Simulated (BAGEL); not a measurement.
# Timings for C4H4N: HF, B3LYP and more

C4H4N (SMILES [C-]#CCC=N) has 9 atoms, and is taken here with a charge of −1 and with spin multiplicity 1. A run at the B3LYP/cc-pVDZ level (90 basis functions) took 9.9 s in BAGEL, on 1 thread of an Arm Neoverse V1. Every run below took under a minute.

Neighbour distances: C–N 1.28 Å, C–C 1.22 to 1.51 Å, N–H 1.02 Å, C–H 1.10 to 1.11 Å. Single points, run with BAGEL 1.2.2. Settings: cc-pVDZ (90 functions); density fitting with qzvpp-jkfit. Each one ran with 1 thread of an Arm Neoverse V1.

| Method | Energy (hartree) | HOMO–LUMO gap (eV) | Wall time |
| --- | --- | --- | --- |
| HF | −208.12465 | 11.87 | 1.4 s |
| B3LYP | −209.46840 | 4.54 | 9.9 s |
| PBE0 | −209.21388 | 5.02 | 11 s |

No ratio to HF is drawn for B3LYP or PBE0, because of a very short run.

The B3LYP run was launched with `BAGEL_NUM_THREADS=1 BAGEL calc.json > calc.out`.

Times are wall-clock times, each measured once on a host shared with other jobs, which makes it rough. The results hold for the settings shown, and need not be converged.
